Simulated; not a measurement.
C2H7AlOSi: results and run times by method

C2H7AlOSi (SMILES [CH3][Al]1[O][CH]1[SiH3]) has 12 atoms, and is taken here as neutral and with spin multiplicity 1. A run at the CCSD(T)/def2-TZVPP level (275 basis functions) needed 3.0 min, on 4 threads of an Arm Neoverse V1. Every run below took under five minutes.

Neighbour distances include: Al–O 1.71 Å, Si–C 1.86 Å, Al–C 1.89 to 1.93 Å, C–O 1.51 Å. Single points, computed with an electronic-structure code. Each run used 4 threads of an Arm Neoverse V1.

Method      Basis                       Energy (hartree)  Correlation energy (hartree)  HOMO–LUMO gap (eV)  Dipole (D)  Wall time  Notes
LDA         def2-TZVPP (275 functions)  −684.11726        –                             3.44                –           1.4 s
BLYP-D4     def2-TZVPP (275 functions)  −687.59518        –                             3.42                –           2.3 s
B97M-V      def2-TZVPP (275 functions)  −687.47892        –                             3.88                –           11 s
r²SCAN-D4   def2-TZVPP (275 functions)  −687.49380        –                             4.02                3.84        6.0 s      also forces
HSE06-D4    def2-TZVPP (275 functions)  −687.19789        –                             4.69                –           4.0 s
PBE0-D4     def2-TZVPP (275 functions)  −687.21932        –                             5.46                –           3.7 s
r²SCAN0-D4  def2-TZVPP (275 functions)  −687.46394        –                             5.80                –           6.0 s
B2PLYP      def2-TZVPP (275 functions)  −687.26909        –                             –                   –           6.5 s      13 frozen orbitals
MP2         def2-QZVPP (521 functions)  −686.44114        −0.83918                      –                   –           27 s       13 frozen orbitals
RPA@PBE     def2-TZVPP (275 functions)  −686.84096        −1.32746                      –                   –           7.0 s      13 frozen orbitals
CCSD(T)     def2-TZVPP (275 functions)  −686.44084        −0.86244                      –                   –           3.0 min    13 frozen orbitals

At the same numerical settings on the same kind of machine, B2PLYP/def2-TZVPP took about 4.5 times as long as LDA/def2-TZVPP, RPA@PBE/def2-TZVPP about 4.8 times and CCSD(T)/def2-TZVPP about 120 times. No ratio to LDA/def2-TZVPP is drawn for r²SCAN-D4/def2-TZVPP or MP2/def2-QZVPP, since the runs differ in settings.

The CCSD(T)/def2-TZVPP run was launched with:
    dft run in.yaml --threads 4 --pin off --events-out ev --progress --plain --max-ram 10444MiB

Times are wall-clock times, each measured once on a host shared with other jobs, which makes it rough. The program was a development build of December 2026, and later builds may differ in speed. Unless noted, its times include a search for a lower state from other starts. The results hold for the settings shown, and need not be converged.
